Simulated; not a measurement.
How long does CCSD(T) take for KNa4?

KNa4 has 5 atoms, and is taken here with a charge of +1 and with spin multiplicity 1. A run at the CCSD(T)/def2-TZVPP level (161 basis functions) finished in 52 s, on 4 threads of an Arm Neoverse V2, building on an earlier run.

Neighbour distances: K–Na 3.78 to 4.22 Å, Na–Na 3.24 to 3.67 Å. Single points, run with an electronic-structure code. Settings: no search from other starts; started from an earlier run. Each one ran with 4 threads of an Arm Neoverse V2.

Method   Basis                       Energy (hartree)  Correlation energy (hartree)  HOMO–LUMO gap (eV)  Wall time  Notes
BLYP     def2-TZVP (161 functions)   −1248.96527       –                             1.07                2.2 s
PBE      def2-TZVP (161 functions)   −1248.28711       –                             1.10                1.9 s      also forces
r²SCAN   def2-TZVP (161 functions)   −1248.79355       –                             1.23                3.6 s
BHLYP    def2-TZVP (161 functions)   −1248.93690       –                             2.84                2.4 s
PBE0     def2-TZVP (161 functions)   −1248.39014       –                             2.00                2.8 s
B2PLYP   def2-TZVP (161 functions)   −1248.53586       –                             –                   3.6 s      9 frozen orbitals
MP2      def2-TZVP (161 functions)   −1247.31422       −0.85591                      –                   1.6 s      9 frozen orbitals
CCSD(T)  def2-TZVPP (161 functions)  −1247.37244       −0.91413                      –                   52 s       9 frozen orbitals

No ratio to PBE/def2-TZVP is drawn for the higher levels, since the runs differ in settings.

The CCSD(T)/def2-TZVPP run was launched with:
    dft run in.yaml --threads 4 --pin off --events-out ev --progress --plain --max-ram 4787MiB

Times are wall-clock times, each measured once on a host shared with other jobs, which makes it rough. The times of the program are those of a development build of December 2026. The results hold for the settings shown, and need not be converged.
